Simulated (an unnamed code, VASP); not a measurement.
# Sc2SnS4: results and run times by method

The system is a crystal of composition Sc2SnS4. A relaxation of cell and atoms at the r²SCAN+rVV10 level (7 atoms, 4×4×6 k mesh) finished in 89 min in VASP, with 1 MPI rank on an AMD EPYC (Zen 5).

Starting cell: 7 atoms, space group P-42m, edges of 6.295, 6.295 and 3.487 Å, angles of 90°, 19.74 Å³ per atom. Relaxation of cell and atoms, run with VASP 6.6.1. Settings: plane waves to 600 eV with PAW (S, Sc_sv, Sn_d); a 4×4×6 k mesh; no spin polarisation. r²SCAN+rVV10 took 89 min with 1 MPI rank on an AMD EPYC (Zen 5). Result: relaxed volume 21.17 Å³/atom, no gap.

The time of r²SCAN+rVV10 includes a first step with PBE, which took 89 s.

Starting cell: 7 atoms, space group P-42m, edges of 5.595, 5.595 and 5.668 Å, angles of 90°, 25.35 Å³ per atom. Relaxation of cell and atoms, computed with the unnamed code. Settings: plane waves to 420 eV with PAW; a 4×4×4 k mesh; no spin polarisation; PBEsol on 4 threads of an Arm Neoverse V1. Result: relaxed volume 19.74 Å³/atom, no gap.

Each step of the r²SCAN+rVV10 run was launched with `mpirun -np 1 vasp_std > vasp.out`.

Each time is the wall time of a single run on a shared host, where other jobs can slow it. The unnamed code was a development build of December 2026. Results belong to these settings; their convergence is not shown here.
